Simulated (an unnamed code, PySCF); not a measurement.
C2H8N2Si: results and run times by method

C2H8N2Si (SMILES CC=N[SiH2]N) has 13 atoms, and is taken here as neutral and with spin multiplicity 1. A run at the MP2/def2-TZVPP level (278 basis functions) needed 9.9 s in the unnamed code, on 2 threads of an Intel Xeon at 2.7 GHz.

Neighbour distances include: Si–N 1.72 to 1.76 Å, C–N 1.27 Å, C–C 1.49 Å, Si–H 1.49 to 1.50 Å. NMR calculations, computed with PySCF 2.14.0 (with in-house routines). Settings: pcSseg-2 (299 functions); density fitting.

Method  Mean C shielding (ppm)  Mean H shielding (ppm)  HOMO–LUMO gap (eV)
B97-D   75.1                    28.08                   4.02
PBE     72.4                    27.80                   3.90
B3LYP   71.8                    28.09                   5.90
PBE0    76.3                    27.92                   6.35

Neighbour distances include: Si–N 1.72 to 1.76 Å, C–N 1.27 Å, C–C 1.49 Å, Si–H 1.49 to 1.50 Å. Single points, computed with the unnamed code. Each run used 2 threads of an Intel Xeon at 2.7 GHz.

Method   Basis                       Energy (hartree)  Correlation energy (hartree)  Wall time  Notes
MP2      def2-TZVPP (278 functions)  −479.22608        −0.87338                      9.9 s      9 frozen orbitals
CCSD(T)  def2-SVP (114 functions)    −478.80902        −0.78553                      12 s       9 frozen orbitals

No ratio is drawn from the two times, since the runs differ in settings.

Another geometry was used too. Neighbour distances include: Si–N 1.72 to 1.73 Å, C–N 1.25 Å, C–C 1.49 Å, Si–H 1.47 Å. Single point, computed with the unnamed code. Settings: def2-SVP (114 functions); no search from other starts. r²SCAN-D4 took 1.9 s on 2 threads of an Intel Xeon at 2.7 GHz. Result: energy −479.66891 hartree.

The MP2/def2-TZVPP run was launched with:
    dft run input.yaml --threads 2 --pin off --max-ram 4350MiB --events-out events.jsonl --progress --plain --runs-dir runs

Each time is the wall time of a single run on a host shared with other jobs, which makes it rough. The unnamed code was a development build of December 2026, and later builds may differ in speed. Unless noted, its times include a search for a lower state from other starts. The results hold for the settings shown, and need not be converged.
